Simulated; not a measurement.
# How long does CCSD(T) take for InH3S2O?

InH3S2O has 7 atoms, and is taken here with a charge of +1 and with spin multiplicity 2. A run at the CCSD(T)/def2-SVP level (91 basis functions) finished in 2.4 min, on 1 thread of an Arm Neoverse V2. Every run below took under ten minutes.

Neighbour distances: In–S 2.37 Å, In–O 1.98 Å, S–H 1.34 to 1.35 Å, O–H 0.96 Å. Single points, computed with an electronic-structure code. Settings: def2-SVP (91 functions); unrestricted; core potential. Hardware for each run: 1 thread of an Arm Neoverse V2.

| Method | Energy (hartree) | Correlation energy (hartree) | Wall time | Notes |
| --- | --- | --- | --- | --- |
| PBE | −1062.55380 | – | 44 s |  |
| revPBE | −1062.85711 | – | 40 s |  |
| r²SCAN | −1062.95149 | – | 1.9 min |  |
| HF | −1060.31852 | – | 28 s |  |
| B3LYP | −1063.06360 | – | 36 s |  |
| PBE0 | −1062.60305 | – | 40 s |  |
| ωB97M-V | −1062.82628 | – | 6.7 min |  |
| MP2 | −1060.83113 | −0.51261 | 29 s | 15 frozen orbitals |
| CCSD(T) | −1060.89315 | −0.57463 | 2.4 min | 15 frozen orbitals |

No ratio to PBE is drawn for the higher levels, because of different settings or searches for a lower state. MP2 gives 89 % of the correlation energy of CCSD(T).

The CCSD(T) run was launched with `dft run molecule.yaml --threads 1 --pin off --max-ram 2610MiB --events-out events.jsonl --progress --plain --runs-dir runs`.

Times are wall-clock times, each measured once on a host shared with other jobs, which makes it rough. The program was a development build of December 2026, and later builds may differ in speed. Unless noted, its times include a search for a lower state from other starts. Results belong to these settings; their convergence is not shown here.
